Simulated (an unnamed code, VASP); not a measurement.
# Timings for SnBrCl3: PBE, HSE06 and more

The system is a crystal of composition SnBrCl3. A run at the HSE06 level (5 atoms, 4×4×2 k mesh) took 8.3 min in the unnamed code, on 1 thread of an Intel Xeon Platinum 8488C (Sapphire Rapids).

Cell: 5 atoms, space group P4mm, edges of 4.876, 4.876 and 8.071 Å, angles of 90°, 38.38 Å³ per atom. Single points, run with the unnamed code. Settings: no spin polarisation. Hardware for each run: 1 thread of an Intel Xeon Platinum 8488C (Sapphire Rapids).

| Method | Basis | k mesh | Gap (eV) | Pressure (GPa) | Largest force (eV/Å) | Wall time | Notes |
| --- | --- | --- | --- | --- | --- | --- | --- |
| PBE | PAW, 420 eV | 6×6×4 | 1.65 | – | – | 26 s | started from an earlier run; also bands on a path |
| r²SCAN | PAW, 500 eV | 6×6×4 | 1.90 | – | – | 38 s | started from an earlier run; also analysis of states |
| HSE06 | PAW, 420 eV | 4×4×2 | 2.71 | −0.8 | 0.564 | 8.3 min | also forces, stress, bands on a path, DOS, populations and fields on a grid |

No ratio to PBE is drawn for r²SCAN or HSE06, since the runs differ in settings. The forces show that the atoms are well away from equilibrium.

The cell is the same as above. Single points with forces and stress, run with VASP 6.6.1. Settings: plane waves to 520 eV with PAW (Br, Cl, Sn_d); no spin polarisation.

| Method | k mesh | Gap (eV) | Pressure (GPa) | Largest force (eV/Å) | Hardware | Notes |
| --- | --- | --- | --- | --- | --- | --- |
| PBE | 6×6×4 | 1.65 | −0.1 | 0.050 | 1 MPI rank, Intel Xeon Platinum 8488C (Sapphire Rapids) |  |
| r²SCAN | 6×6×4 | 1.89 | −1.0 | 0.288 | 1 MPI rank, Intel Xeon Platinum 8488C (Sapphire Rapids) |  |
| HSE06 | 4×4×2 | 2.69 | −0.8 | 0.645 | 1 MPI rank, Intel Xeon | PRECFOCK = Fast; also fields on a grid |

The gap is 0.24 eV wider with r²SCAN than with PBE.

The HSE06 (unnamed code) run was launched with `dft run input.yaml --threads 1 --pin off --max-ram 2560MiB --backend cpu --events-out ev --progress --plain --runs-dir out`.

Times are wall-clock times, each measured once on a shared host, where other jobs can slow it. The unnamed code was a development build of December 2026, and later builds may differ in speed. Gaps are read on the k mesh, which can miss the band edges. Results belong to these settings; their convergence is not shown here.
